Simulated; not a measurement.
# Timings for BSiH3ClF: r²SCAN, CCSD(T) and more

BSiH3ClF (SMILES FB([SiH3])Cl) has 7 atoms, and is taken here as neutral and with spin multiplicity 1. A run at the CCSD(T)/def2-TZVP level (154 basis functions) finished in 83 s, on 1 thread of an AMD EPYC (Zen 3).

Neighbour distances: B–Cl 1.76 Å, B–Si 2.03 Å, B–F 1.32 Å, Si–H 1.49 to 1.50 Å. Single points, run with an electronic-structure code. Hardware for each run: 1 thread of an AMD EPYC (Zen 3).
- PBE0 (def2-TZVPD, 193 functions; also forces): 24 s; energy −875.94142 hartree, HOMO–LUMO gap 6.94 eV, dipole 0.74 D
- CCSD(T) (def2-TZVP, 154 functions; 12 frozen orbitals): 83 s; energy −875.18167 hartree, correlation energy −0.71501 hartree

No ratio is drawn from the two times, since the runs differ in settings.

Another geometry was used too. Neighbour distances: B–Cl 1.72 Å, B–Si 1.99 Å, B–F 1.33 Å, Si–H 1.47 Å. Single point, run with an electronic-structure code. Settings: def2-SVP (79 functions); no search from other starts. r²SCAN-D4 took 4.5 s on 1 thread of an AMD EPYC (Zen 3). Result: energy −875.82118 hartree.

The CCSD(T)/def2-TZVP run was launched with `dft run input.yaml --threads 1 --pin off --max-ram 2610MiB --events-out events.jsonl --progress --plain --runs-dir runs`.

Times are wall-clock times, each measured once on a host shared with other jobs, which makes it rough. The program was a development build of December 2026, and later builds may differ in speed. Unless noted, its times include a search for a lower state from other starts. The results hold for the settings shown, and need not be converged.
